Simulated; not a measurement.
# Timings for LiBS: r²SCAN, CCSD(T) and more

LiBS (SMILES [Li][B]=S) has 3 atoms, and is taken here as neutral and with spin multiplicity 1. A run at the CCSD(T)/def2-QZVPP level (162 basis functions) finished in 7.8 s, on 1 thread of an Arm Neoverse V2.

Neighbour distances: B–S 1.64 Å, Li–B 2.11 Å. Single points, run with an electronic-structure code. Each one ran with 1 thread of an Arm Neoverse V2.

| Method | Basis | Energy (hartree) | Correlation energy (hartree) | HOMO–LUMO gap (eV) | Dipole (D) | Wall time | Notes |
| --- | --- | --- | --- | --- | --- | --- | --- |
| PBE0 | def2-TZVPD (100 functions) | −430.38912 | – | 5.08 | 8.43 | 1.8 s | also forces |
| CCSD(T) | def2-QZVPP (162 functions) | −430.06346 | −0.35788 | – | – | 7.8 s | 6 frozen orbitals |

No ratio is drawn from the two times, since the runs differ in settings.

Another geometry was used too. Neighbour distances: B–S 1.62 Å, Li–B 2.01 Å. Single point, run with an electronic-structure code. Settings: def2-SVP (41 functions); no search from other starts. r²SCAN-D4 took 0.81 s on 1 thread of an Arm Neoverse V2. Result: energy −430.36661 hartree.

The CCSD(T)/def2-QZVPP run was launched with `dft run input.yaml --threads 1 --pin off --max-ram 2610MiB --events-out events.jsonl --progress --plain --runs-dir runs`.

Times are wall-clock times, each measured once on a shared host, where other jobs can slow it. The program was a development build of December 2026, and later builds may differ in speed. Unless noted, its times include a search for a lower state from other starts. The results hold for the settings shown, and need not be converged.
